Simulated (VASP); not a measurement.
What PBE and HSE06 cost for YPt2

The system is a crystal of composition YPt2. A run at the HSE06 level (6 atoms, 3×3×3 k mesh) needed 38 min in VASP, with 1 MPI rank on an Intel Xeon Platinum 8488C (Sapphire Rapids).

Starting cell: 6 atoms, space group Fd-3m, edges of 5.367 Å, angles of 60°, 18.22 Å³ per atom. Relaxations of cell and atoms, computed with VASP 6.6.1. Settings: plane waves to 600 eV with PAW (Pt, Y_sv); no spin polarisation.

Method  k mesh  Relaxed volume (Å³/atom)  Gap (eV)  Wall time  Hardware
LDA     6×6×6   17.91                     none      9.3 min    1 MPI rank, Intel Xeon Platinum 8259CL (Cascade Lake)
PBEsol  5×5×5   18.21                     none      2.7 min    1 MPI rank, Intel Xeon Platinum 8488C (Sapphire Rapids)
r²SCAN  5×5×5   18.63                     none      10 min     1 MPI rank, Intel Xeon

No ratio to LDA is drawn for r²SCAN, since the runs differ in hardware and settings. The cell relaxes to 18.63 Å³ per atom with r²SCAN, against 18.21 with PBEsol. The time of r²SCAN includes a first step with PBE, which took 57 s.

Another cell: 6 atoms, space group Fd-3m, edges of 5.363 Å, angles of 60°, 18.18 Å³ per atom. Single points, run with VASP 6.6.1. Settings: no spin polarisation. Hardware for each run: 1 MPI rank on an Intel Xeon Platinum 8488C (Sapphire Rapids).

Method  Basis                   k mesh  Gap (eV)  Pressure (GPa)  Wall time  Notes
PBE     PAW (Pt, Y_sv), 520 eV  8×8×8   none      7.5             4.8 min
HSE06   PAW (Pt, Y_sv), 400 eV  3×3×3   none      2.8             38 min     also fields on a grid

No ratio is drawn from the two times, since the runs differ in settings. The time of HSE06 includes a first step with PBE, which took 14 s. A busy host probably lengthened the run of HSE06.

Each step of the HSE06 run was launched with:
    mpirun -np 1 vasp_std > vasp.out

Times are wall-clock times, each measured once on a host shared with other jobs, which makes it rough. The 3×3×3 mesh is coarse, and a denser one would cost more. The results hold for the settings shown, and need not be converged.
